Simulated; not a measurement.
# BSiNH7OCl: results and run times by method

BSiNH7OCl has 12 atoms, and is taken here as neutral and with spin multiplicity 1. A geometry optimisation at the B3LYP/cc-pVDZ level (113 basis functions) needed 56 s, on 4 threads of an Intel Xeon Platinum 8259CL (Cascade Lake). Every run below took under a minute.

Neighbour distances at the start include: B–Cl 1.79 Å, B–O 1.39 Å, B–N 1.40 Å, Si–H 1.47 to 1.50 Å. No bond of normal length joins BNH3OCl and SiH4, which come within 2.22 Å. Geometry optimisation, computed with an electronic-structure code. Settings: cc-pVDZ (113 functions). B3LYP took 56 s on 4 threads of an Intel Xeon Platinum 8259CL (Cascade Lake). Result: energy −908.90249 hartree, dipole 3.79 D.

Neighbour distances at the start include: B–Cl 1.79 Å, B–O 1.38 Å, B–N 1.48 Å, Si–H 1.48 to 1.51 Å. No bond of normal length joins BNH3OCl and SiH4, which come within 2.27 Å. Geometry optimisation, run with an electronic-structure code. Settings: 6-31G* (97 functions). PBE took 35 s on 2 threads of an Arm Neoverse V1. Result: energy −908.25943 hartree, dipole 3.99 D.

The B3LYP/cc-pVDZ run was launched with `dft run input.yaml --threads 4 --pin off --max-ram 5120MiB --backend cpu --events-out ev --progress --plain --runs-dir out`.

Each time is the wall time of a single run on a host shared with other jobs, which makes it rough. The times of the program are those of a development build of December 2026. Unless noted, its times include a search for a lower state from other starts. The results hold for the settings shown, and need not be converged.
